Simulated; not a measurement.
What HF and r²SCAN cost for C6H12N

C6H12N (SMILES C=CC1C[NH+](C)C1) has 19 atoms, and is taken here with a charge of +1 and with spin multiplicity 1. A run at the r²SCAN-D4/def2-SVP level (158 basis functions) needed 2.6 s, on 4 threads of an Arm Neoverse V1. Every run below took under ten seconds.

Neighbour distances: C–N 1.47 to 1.49 Å, C–C 1.32 to 1.54 Å, N–H 1.02 Å, C–H 1.08 to 1.09 Å. Single points, run with an electronic-structure code. Each run used 4 threads of an Arm Neoverse V1.

Method     Basis                     Energy (hartree)  Wall time  Notes
r²SCAN-D4  def2-SVP (158 functions)  −289.92589        2.6 s      no search from other starts
HF         STO-3G (47 functions)     −284.97204        0.22 s

No ratio is drawn from the two times, since the runs differ in settings.

The r²SCAN-D4/def2-SVP run was launched with:
    dft run input.yaml --threads 4 --pin off --max-ram 7830MiB --events-out events.jsonl --progress --plain --runs-dir runs

Each time is the wall time of a single run on a host shared with other jobs, which makes it rough. The program was a development build of December 2026, and later builds may differ in speed. Unless noted, its times include a search for a lower state from other starts. The results hold for the settings shown, and need not be converged.
